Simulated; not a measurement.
Timings for GeSi2HF: HF and r²SCAN

GeSi2HF (SMILES [F][Ge]#[Si][SiH]) has 5 atoms, and is taken here as neutral and with spin multiplicity 3, which need not be its ground state. A run at the r²SCAN-D4/def2-SVP level (87 basis functions) took 2.7 s, on 2 threads of an Intel Xeon Platinum 8375C (Ice Lake).

Neighbour distances: Ge–Si 2.38 Å, Ge–F 1.90 Å, Si–Si 2.22 Å, Si–H 1.51 Å. Single points, run with an electronic-structure code. Settings: unrestricted. Each run used 2 threads of an Intel Xeon Platinum 8375C (Ice Lake).

Method     Basis                    Energy (hartree)  Wall time  Notes
r²SCAN-D4  def2-SVP (87 functions)  −2755.71782       2.7 s      no search from other starts
HF         STO-3G (42 functions)    −2721.38821       1.1 s

No cost ratio is given, since the runs differ in settings. ⟨S²⟩ of the unrestricted determinant reaches 2.35, against 2.00 for a pure spin state.

The r²SCAN-D4/def2-SVP run was launched with:
    dft run input.yaml --threads 2 --pin off --max-ram 4350MiB --events-out events.jsonl --progress --plain --runs-dir runs

Each time is the wall time of a single run on a shared host, where other jobs can slow it. The times of the program are those of a development build of December 2026. Unless noted, its times include a search for a lower state from other starts. The results hold for the settings shown, and need not be converged.
